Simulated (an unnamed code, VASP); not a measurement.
The cost of calculations on Si16O31F

The system is a supercell of composition Si16O31F with a charge of +1 per cell. A run at the HSE06 level (48 atoms, 1×1×1 k mesh) finished in 2.4 min in VASP, on one NVIDIA H100 GPU and 1 MPI rank on an AMD EPYC 7R13 (Zen 3).

Cell: 48 atoms, edges of 10.098 Å, angles of 119.6°, 119.6° and 90.7°, 15.27 Å³ per atom. Single points with forces and stress, computed with VASP 6.6.1. Settings: a 1×1×1 k mesh; no spin polarisation.

Method  Basis                   Largest force (eV/Å)  Wall time  Hardware                                             Notes
PBE     PAW (F, O, Si), 520 eV  0.054                 3.2 min    1 MPI rank, AMD EPYC (Zen 5)
r²SCAN  PAW (F, O, Si), 580 eV  0.330                 12 min     1 MPI rank, AMD EPYC (Zen 5)
HSE06   PAW (F, O, Si), 520 eV  0.402                 2.4 min    1 × NVIDIA H100 + 1 MPI rank, AMD EPYC 7R13 (Zen 3)  PRECFOCK = Fast; also fields on a grid

No ratio to PBE is drawn for r²SCAN or HSE06, since the runs differ in hardware or settings. The times of r²SCAN and HSE06 include a first step with PBE, which took 3.1 min and 37 s.

The cell is the same as above. Single points with forces, computed with the unnamed code. Settings: no spin polarisation. Each run used 8 threads of an AMD EPYC 9R45 (Zen 5).

Method  Basis                         k mesh         Gap (eV)  Largest force (eV/Å)  Notes
PBE     PAW (an earlier set), 420 eV  2×2×2 shifted  5.52      0.059                 started from an earlier run; also populations and analysis of states
r²SCAN  PAW (an earlier set), 500 eV  1×1×1          5.78      0.323
HSE06   PAW (an earlier set), 420 eV  1×1×1          6.94      0.387                 started from an earlier run; also populations and analysis of states

No ratio to PBE is drawn for r²SCAN or HSE06, since the runs differ in settings.

Each step of the HSE06 (VASP) run was launched with:
    mpirun -np 1 vasp_gam > vasp.out

Each time is the wall time of a single run on a shared host, where other jobs can slow it. Other jobs may have used the GPU too. The unnamed code was a development build of December 2026. Gaps lie between the cell's highest filled and lowest empty level on the k mesh. The 1×1×1 mesh is coarse, and a denser one would cost more. Results belong to these settings; their convergence is not shown here.
